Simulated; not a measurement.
# How long does CCSD(T) take for CH6N2SSi2?

CH6N2SSi2 (SMILES N#C[SiH](S)N[SiH3]) has 12 atoms, and is taken here as neutral and with spin multiplicity 1. A run at the CCSD(T)/def2-SVP level (126 basis functions) finished in 41 s, on 2 threads of an AMD EPYC (Zen 3).

Neighbour distances include: Si–S 2.14 Å, Si–N 1.72 to 1.76 Å, Si–C 1.86 Å, C–N 1.16 Å. Single points, computed with an electronic-structure code. Hardware for each run: 2 threads of an AMD EPYC (Zen 3).

| Method | Basis | Energy (hartree) | Correlation energy (hartree) | Wall time | Notes |
| --- | --- | --- | --- | --- | --- |
| MP2 | def2-TZVPP (303 functions) | −1126.81108 | −0.96598 | 31 s | 18 frozen orbitals |
| CCSD(T) | def2-SVP (126 functions) | −1126.17336 | −0.85570 | 41 s | 18 frozen orbitals |

No cost ratio is given, since the runs differ in settings.

Another geometry was used too. Neighbour distances include: Si–S 2.15 Å, Si–N 1.72 to 1.75 Å, Si–C 1.87 Å, C–N 1.14 Å. Single point, computed with an electronic-structure code. Settings: def2-SVP (126 functions); no search from other starts. r²SCAN-D4 took 6.3 s on 2 threads of an AMD EPYC (Zen 3). Result: energy −1127.87306 hartree, HOMO–LUMO gap 5.42 eV.

The CCSD(T)/def2-SVP run was launched with `dft run input.yaml --threads 2 --pin off --max-ram 5220MiB --events-out events.jsonl --progress --plain --runs-dir runs`.

Each time is the wall time of a single run on a host shared with other jobs, which makes it rough. The program was a development build of December 2026, and later builds may differ in speed. Unless noted, its times include a search for a lower state from other starts. Results belong to these settings; their convergence is not shown here.
